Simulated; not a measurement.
# How long does r²SCAN take for Sn2H3Br?

The system is a crystal of composition Sn2H3Br. A run at the r²SCAN level (6 atoms, 6×6×4 k mesh) finished in 36 s, on 1 thread of an Intel Xeon at 2.5 GHz (Skylake/Cascade Lake). Every run below took under a minute.

Cell: 6 atoms, space group P3m1, edges of 4.820, 4.820 and 9.396 Å, angles of 90°, 90° and 120°, 31.50 Å³ per atom. Single points with forces and stress, run with an electronic-structure code. Settings: a 6×6×4 k mesh; no spin polarisation.
- PBE (plane waves to 420 eV with PAW): 5.3 s on 4 threads of an Intel Xeon at 2.5 GHz (Skylake/Cascade Lake); no gap, pressure 0.0 GPa, largest force 0.006 eV/Å
- r²SCAN (plane waves to 500 eV with PAW): 36 s on 1 thread of an Intel Xeon at 2.5 GHz (Skylake/Cascade Lake); gap 0.15 eV, pressure −1.0 GPa, largest force 0.291 eV/Å

No cost ratio is given, since the runs differ in hardware and settings.

The r²SCAN run was launched with `dft run input.yaml --threads 1 --pin off --max-ram 2560MiB --backend cpu --events-out ev --progress --plain --runs-dir out`.

Times are wall-clock times, each measured once on a shared host, where other jobs can slow it. The times of the program are those of a development build of December 2026. Gaps are read on the k mesh, which can miss the band edges. The results hold for the settings shown, and need not be converged.
